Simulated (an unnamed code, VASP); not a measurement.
# How long does r²SCAN take for NaPtN?

The system is a crystal of composition NaPtN. A relaxation of cell and atoms at the r²SCAN+rVV10 level (6 atoms, 6×6×4 k mesh) needed 25 s in the unnamed code, on 2 threads of an Intel Xeon 6975P-C (Granite Rapids).

Starting cell: 6 atoms, space group P4/nmm, edges of 4.029, 4.029 and 5.625 Å, angles of 90°, 15.22 Å³ per atom. Relaxation of cell and atoms, computed with the unnamed code. Settings: plane waves to 500 eV with PAW; a 6×6×4 k mesh; no spin polarisation. r²SCAN+rVV10 took 25 s on 2 threads of an Intel Xeon 6975P-C (Granite Rapids). Result: relaxed volume 15.10 Å³/atom, gap 0.01 eV.

The cell is the same as at the start above. Single point with forces and stress, run with VASP 6.6.1. Settings: plane waves to 600 eV with PAW (N, Na_pv, Pt); a 6×6×4 k mesh; no spin polarisation; PBEsol. Result: no gap, pressure 0.1 GPa, largest force 0.018 eV/Å.

The r²SCAN+rVV10 run was launched with `dft run input.yaml --threads 2 --pin off --max-ram 2211MiB --backend cpu --events-out ev --progress --plain --runs-dir out`.

Times are wall-clock times, each measured once on a host shared with other jobs, which makes it rough. The times of the unnamed code are those of a development build of December 2026. Gaps are read on the k mesh, which can miss the band edges. Results belong to these settings; their convergence is not shown here.
